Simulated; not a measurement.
# The cost of calculations on Fe2O

Fe2O has 3 atoms, and is taken here as neutral and with spin multiplicity 3, which need not be its ground state. A run at the RPA@PBE/def2-TZVP level (121 basis functions) took 23 s, on 4 threads of an Arm Neoverse V2, building on an earlier run. Every run below took under five minutes.

Neighbour distances: Fe–O 1.71 to 1.72 Å. Single points, computed with an electronic-structure code. Settings: def2-TZVP (121 functions); unrestricted; started from an earlier run. Each one ran with 4 threads of an Arm Neoverse V2.

| Method | Energy (hartree) | Correlation energy (hartree) | Wall time | Notes |
| --- | --- | --- | --- | --- |
| BLYP-D4 | −2602.80783 | – | 9.0 s | no search from other starts |
| PBE-D4 | −2602.12656 | – | 8.5 s | no search from other starts |
| r²SCAN-D4 | −2602.59893 | – | 46 s | no search from other starts |
| CAM-B3LYP-D4 | −2602.78132 | – | 16 s | no search from other starts |
| PBE0-D4 | −2602.13634 | – | 3.8 min |  |
| r²SCAN0-D4 | −2602.51307 | – | 80 s | no search from other starts |
| RPA@PBE | −2601.25301 | −1.74669 | 23 s | 11 frozen orbitals; no search from other starts |

No ratio to PBE-D4 is drawn for the higher levels, because of different settings or a start from an earlier run. ⟨S²⟩ of the unrestricted determinant reaches 5.62, against 2.00 for a pure spin state.

The RPA@PBE run was launched with `dft run in.yaml --threads 4 --pin off --events-out ev --progress --plain --max-ram 3916MiB`.

Each time is the wall time of a single run on a shared host, where other jobs can slow it. The program was a development build of December 2026, and later builds may differ in speed. Unless noted, its times include a search for a lower state from other starts. The results hold for the settings shown, and need not be converged.
